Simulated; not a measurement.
# C10H8O4W: results and run times by method

C10H8O4W has 23 atoms, and is taken here with a charge of +1 and with spin multiplicity 2. A run at the PBE0-D4/def2-SVP level (268 basis functions) finished in 42 s, on 4 threads of an Arm Neoverse V2. Every run below took under a minute.

Neighbour distances: W–C 1.99 to 2.42 Å, C–O 1.16 to 1.21 Å, C–C 1.42 to 1.51 Å, C–H 1.09 to 1.10 Å. Single points, run with an electronic-structure code. Settings: def2-SVP (268 functions); unrestricted; no search from other starts; core potential. Each one ran with 4 threads of an Arm Neoverse V2.
- PBE-D4 (started from an earlier run): 21 s; energy −752.46416 hartree
- r²SCAN-D4 (started from an earlier run): 58 s; energy −752.83869 hartree
- PBE0-D4: 42 s; energy −752.39453 hartree

No ratio to PBE-D4 is drawn for r²SCAN-D4 or PBE0-D4, because of different settings or a start from an earlier run.

The PBE0-D4 run was launched with `dft run in.yaml --threads 4 --pin off --events-out ev --progress --plain --max-ram 6963MiB`.

Times are wall-clock times, each measured once on a host shared with other jobs, which makes it rough. The times of the program are those of a development build of December 2026. The results hold for the settings shown, and need not be converged.
